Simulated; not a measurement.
# The cost of calculations on Cd48PSe47

The system is a supercell of composition Cd48PSe47 with a charge of −1 per cell. A run at the HSE06 level (96 atoms, 1×1×1 shifted k mesh) needed 4.5 min, on one NVIDIA GB300 GPU and 8 threads of an Arm Neoverse V2. Every run below took under five minutes.

Cell: 96 atoms, edges of 12.907, 14.903 and 14.042 Å, angles of 90°, 28.13 Å³ per atom. Single point with forces, populations and analysis of states, computed with an electronic-structure code. Settings: plane waves to 420 eV with PAW; a 1×1×1 shifted k mesh; no spin polarisation; symmetry off. HSE06 took 4.5 min on one NVIDIA GB300 GPU and 8 threads of an Arm Neoverse V2. Result: gap 2.37 eV, largest force 0.038 eV/Å.

Starting cell: 96 atoms, edges of 12.907, 14.903 and 14.042 Å, angles of 90°, 28.13 Å³ per atom. Its atoms' positions may differ from those above. Relaxation of the atoms, computed with an electronic-structure code. Further output: populations. Settings: plane waves to 420 eV with PAW; a 1×1×1 shifted k mesh; no spin polarisation; symmetry off. PBEsol took 16 s on one NVIDIA GB300 GPU and 8 threads of an Arm Neoverse V2. Result: gap 1.48 eV.

The HSE06 run was launched with `dft run in.yaml --threads 8 --pin off --max-ram 118750MiB --runs-dir r --events-out ev --progress --plain --backend cuda --devices 0,`.

Times are wall-clock times, each measured once on a shared host, where other jobs can slow it. Other jobs may have used the GPU too. The times of the program are those of a development build of December 2026. Gaps lie between the cell's highest filled and lowest empty level on the k mesh. Results belong to these settings; their convergence is not shown here.
